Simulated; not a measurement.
# The cost of calculations on Ta2Se3

Ta2Se3 has 5 atoms, and is taken here as neutral and with spin multiplicity 1. A run at the CCSD(T)/def2-SVP level (160 basis functions) took 2.8 min, on 4 threads of an Arm Neoverse V1, building on an earlier run.

Neighbour distances: Ta–Ta 2.33 Å, Ta–Se 2.49 to 3.47 Å, Se–Se 2.40 Å. Single points, run with an electronic-structure code. Settings: no search from other starts; core potential; started from an earlier run. Hardware for each run: 4 threads of an Arm Neoverse V1.

| Method | Basis | Energy (hartree) | Correlation energy (hartree) | HOMO–LUMO gap (eV) | Wall time | Notes |
| --- | --- | --- | --- | --- | --- | --- |
| PBE-D4 | def2-SVP (160 functions) | −7316.89715 | – | 0.82 | 4.0 s |  |
| r²SCAN-D4 | def2-TZVP (224 functions) | −7318.80603 | – | 1.06 | 14 s |  |
| HF | def2-TZVP (224 functions) | −7312.30899 | – | 6.55 | 26 s |  |
| PBE0-D4 | def2-SVP (160 functions) | −7317.00402 | – | 2.45 | 7.5 s |  |
| MP2 | def2-TZVP (224 functions) | −7313.92756 | −1.61852 | – | 18 s | 27 frozen orbitals |
| CCSD(T) | def2-SVP (160 functions) | −7312.71901 | −1.33767 | – | 2.8 min | 27 frozen orbitals |

No ratio to PBE-D4/def2-SVP is drawn for the higher levels, because of different settings or a start from an earlier run.

The CCSD(T)/def2-SVP run was launched with `dft run in.yaml --threads 4 --pin off --events-out ev --progress --plain --max-ram 4787MiB`.

Each time is the wall time of a single run on a shared host, where other jobs can slow it. The program was a development build of December 2026, and later builds may differ in speed. The results hold for the settings shown, and need not be converged.
